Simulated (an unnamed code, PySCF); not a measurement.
# How long does PBE0 take for C4H7N?

C4H7N (SMILES C=C1CC1N) has 12 atoms, and is taken here as neutral and with spin multiplicity 1. An NMR calculation at the PBE0/pcSseg-1 level (120 basis functions) finished in 8.2 s in PySCF, on 1 thread of an Arm Neoverse V1.

Neighbour distances: C–N 1.44 Å, C–C 1.31 to 1.52 Å, N–H 1.01 Å, C–H 1.08 to 1.10 Å. NMR calculations with field gradients, computed with PySCF 2.14.0 (with in-house routines). Settings: density fitting. Hardware for each run: 1 thread of an Arm Neoverse V1.
- KT2 (6-311G**, 132 functions; also a triplet excitation): 16 s; mean C shielding 120.8 ppm, mean H shielding 29.28 ppm, HOMO–LUMO gap 4.70 eV
- PBE0 (pcSseg-1, 120 functions): 8.2 s; mean C shielding 111.0 ppm, mean H shielding 28.91 ppm, HOMO–LUMO gap 7.07 eV

No cost ratio is given, since the runs differ in settings.

Another geometry was used too. Neighbour distances: C–N 1.44 Å, C–C 1.31 to 1.51 Å, N–H 1.01 to 1.02 Å, C–H 1.08 to 1.09 Å. Single point, computed with the unnamed code. Settings: def2-SVP (105 functions); no search from other starts. r²SCAN-D4 result: energy −211.02304 hartree.

The r²SCAN-D4/def2-SVP run was launched with `dft run input.yaml --threads 4 --pin off --max-ram 8700MiB --events-out events.jsonl --progress --plain --runs-dir runs`.

Each time is the wall time of a single run on a host shared with other jobs, which makes it rough. The results hold for the settings shown, and need not be converged.
